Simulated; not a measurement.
# BSi2H6Cl at 2 levels of theory: results, times and hardware

BSi2H6Cl (SMILES [SiH2+][BH2-][SiH2]Cl) has 10 atoms, and is taken here as neutral and with spin multiplicity 1. A run at the r²SCAN-D4/def2-SVP level (98 basis functions) needed 1.8 s, on 2 threads of an Intel Xeon Platinum 8259CL (Cascade Lake). Every run below took under ten seconds.

Neighbour distances: Si–Cl 2.11 Å, B–Si 1.93 to 2.00 Å, Si–H 1.47 to 1.48 Å, B–H 1.20 Å. Single points, computed with an electronic-structure code. Each one ran with 2 threads of an Intel Xeon Platinum 8259CL (Cascade Lake).

| Method | Basis | Energy (hartree) | HOMO–LUMO gap (eV) | Wall time | Notes |
| --- | --- | --- | --- | --- | --- |
| r²SCAN-D4 | def2-SVP (98 functions) | −1067.17838 | 2.90 | 1.8 s | no search from other starts |
| HF | STO-3G (38 functions) | −1053.65889 | – | 0.30 s |  |

No ratio is drawn from the two times, since the runs differ in settings.

The r²SCAN-D4/def2-SVP run was launched with `dft run input.yaml --threads 2 --pin off --max-ram 4350MiB --events-out events.jsonl --progress --plain --runs-dir runs`.

Each time is the wall time of a single run on a shared host, where other jobs can slow it. The times of the program are those of a development build of December 2026. Unless noted, its times include a search for a lower state from other starts. The results hold for the settings shown, and need not be converged.
